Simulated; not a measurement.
# YCu2: results and run times by method

The system is a crystal of composition YCu2. A relaxation of cell and atoms at the r²SCAN level (6 atoms, 10×10×10 k mesh) took 14 min, on 1 thread of an Arm Neoverse V2.

Starting cell: 6 atoms, space group Imma, edges of 5.463 Å, angles of 133.6°, 101.8° and 96.1°, 18.07 Å³ per atom. Relaxations of cell and atoms, computed with an electronic-structure code. Settings: a 10×10×10 k mesh; no spin polarisation.
- PBE (plane waves to 420 eV with PAW): 5.3 min on 1 thread of an Arm Neoverse V2; relaxed volume 18.05 Å³/atom, no gap
- PBEsol (plane waves to 420 eV with PAW): 3.9 min on 1 thread of an Intel Xeon 6975P-C (Granite Rapids); relaxed volume 17.13 Å³/atom, no gap
- r²SCAN (plane waves to 500 eV with PAW): 14 min on 1 thread of an Arm Neoverse V2; relaxed volume 17.64 Å³/atom, no gap

No ratio to PBE is drawn for r²SCAN, since the runs differ in settings.

The r²SCAN run was launched with `dft run input.yaml --threads 1 --pin off --max-ram 3072MiB --backend cpu --events-out ev --progress --plain --runs-dir out`.

Each time is the wall time of a single run on a host shared with other jobs, which makes it rough. The program was a development build of December 2026, and later builds may differ in speed. Results belong to these settings; their convergence is not shown here.
